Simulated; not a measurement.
# What r²SCAN and CCSD(T) cost for SiPNH5

SiPNH5 (SMILES [SiH3]N[PH]) has 8 atoms, and is taken here as neutral and with spin multiplicity 2. A run at the CCSD(T)/def2-SVP level (75 basis functions) needed 14 s, on 1 thread of an Intel Xeon at 2.5 GHz (Skylake/Cascade Lake). Every run below took under a minute.

Neighbour distances include: P–N 1.72 Å, Si–N 1.75 Å, P–H 1.44 Å, Si–H 1.49 Å. Single points, run with an electronic-structure code. Settings: unrestricted. Hardware for each run: 1 thread of an Intel Xeon at 2.5 GHz (Skylake/Cascade Lake).

| Method | Basis | Energy (hartree) | Correlation energy (hartree) | Dipole (D) | Wall time | Notes |
| --- | --- | --- | --- | --- | --- | --- |
| PBE0 | def2-TZVPD (168 functions) | −688.31538 | – | 1.25 | 19 s | also forces |
| MP2 | def2-TZVPP (185 functions) | −687.55391 | −0.46948 | – | 15 s | 11 frozen orbitals |
| CCSD(T) | def2-SVP (75 functions) | −687.22102 | −0.43039 | – | 14 s | 11 frozen orbitals |

No ratio to PBE0/def2-TZVPD is drawn for MP2/def2-TZVPP or CCSD(T)/def2-SVP, since the runs differ in settings.

Another geometry was used too. Neighbour distances include: P–N 1.69 Å, Si–N 1.74 Å, P–H 1.40 Å, Si–H 1.46 to 1.47 Å. Single point, computed with an electronic-structure code. Settings: def2-SVP (75 functions); unrestricted; no search from other starts. r²SCAN-D4 took 5.4 s on 1 thread of an Intel Xeon at 2.5 GHz (Skylake/Cascade Lake). Result: energy −688.25769 hartree.

The CCSD(T)/def2-SVP run was launched with `dft run input.yaml --threads 1 --pin off --max-ram 2610MiB --events-out events.jsonl --progress --plain --runs-dir runs`.

Times are wall-clock times, each measured once on a shared host, where other jobs can slow it. The program was a development build of December 2026, and later builds may differ in speed. Unless noted, its times include a search for a lower state from other starts. Results belong to these settings; their convergence is not shown here.
